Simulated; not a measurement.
# GeSi at 3 levels of theory: results, times and hardware

The system is a crystal of composition GeSi. A run at the HSE06 level (2 atoms, 6×6×6 k mesh) finished in 28 s, on 2 threads of an Arm Neoverse N1. Every run below took under a minute.

Cell: 2 atoms, space group Fm-3m, edges of 3.684 Å, angles of 60°, 17.68 Å³ per atom. Single points with forces and stress, run with an electronic-structure code. Settings: no spin polarisation.

| Method | Basis | k mesh | Gap (eV) | Pressure (GPa) | Wall time | Hardware | Notes |
| --- | --- | --- | --- | --- | --- | --- | --- |
| PBE | PAW, 420 eV | 6×6×6 | none | 1.6 | 0.60 s | 4 threads, Arm Neoverse N1 |  |
| r²SCAN | PAW, 500 eV | 8×8×8 | none | 0.0 | 2.7 s | 2 threads, Arm Neoverse N1 | also bands on a path |
| HSE06 | PAW, 420 eV | 6×6×6 | none | −0.5 | 28 s | 2 threads, Arm Neoverse N1 | also fields on a grid |

No ratio to PBE is drawn for r²SCAN or HSE06, since the runs differ in hardware and settings.

Starting cell: 2 atoms, space group Fm-3m, edges of 3.709 Å, angles of 60°, 18.04 Å³ per atom. Relaxation of cell and atoms, computed with an electronic-structure code. Further output: fields on a grid. Settings: plane waves to 500 eV with PAW; an 8×8×8 k mesh; no spin polarisation. r²SCAN took 6.7 s on 2 threads of an Arm Neoverse N1. Result: relaxed volume 17.68 Å³/atom, no gap.

The HSE06 run was launched with `dft run input.yaml --threads 2 --pin off --max-ram 2211MiB --backend cpu --events-out ev --progress --plain --runs-dir out`.

Times are wall-clock times, each measured once on a shared host, where other jobs can slow it. The times of the program are those of a development build of December 2026. Results belong to these settings; their convergence is not shown here.
